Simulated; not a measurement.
# C6H2F2O2 at 3 levels of theory: results, times and hardware

C6H2F2O2 (SMILES O=C1C=C(F)C(=O)C(F)=C1) has 12 atoms, and is taken here as neutral and with spin multiplicity 1. A run at the CCSD(T)/def2-SVP level (150 basis functions) took 2.3 min, on 2 threads of an Intel Xeon at 2.7 GHz. Every run below took under five minutes.

Neighbour distances: C–F 1.31 Å, C–O 1.20 to 1.21 Å, C–C 1.34 to 1.49 Å, C–H 1.09 Å. Single points, computed with an electronic-structure code. Hardware for each run: 2 threads of an Intel Xeon at 2.7 GHz.

| Method | Basis | Energy (hartree) | Correlation energy (hartree) | Wall time | Notes |
| --- | --- | --- | --- | --- | --- |
| MP2 | def2-TZVPP (338 functions) | −579.00515 | −1.84688 | 41 s | 10 frozen orbitals |
| CCSD(T) | def2-SVP (150 functions) | −578.01988 | −1.55476 | 2.3 min | 10 frozen orbitals |

No cost ratio is given, since the runs differ in settings.

Another geometry was used too. Neighbour distances: C–F 1.33 Å, C–O 1.20 to 1.21 Å, C–C 1.34 to 1.49 Å, C–H 1.08 Å. Single point, run with an electronic-structure code. Settings: def2-SVP (150 functions); no search from other starts. r²SCAN-D4 took 5.7 s on 2 threads of an Intel Xeon at 2.7 GHz. Result: energy −579.20223 hartree, HOMO–LUMO gap 2.22 eV.

The CCSD(T)/def2-SVP run was launched with `dft run input.yaml --threads 2 --pin off --max-ram 5220MiB --events-out events.jsonl --progress --plain --runs-dir runs`.

Each time is the wall time of a single run on a shared host, where other jobs can slow it. The program was a development build of December 2026, and later builds may differ in speed. Unless noted, its times include a search for a lower state from other starts. The results hold for the settings shown, and need not be converged.
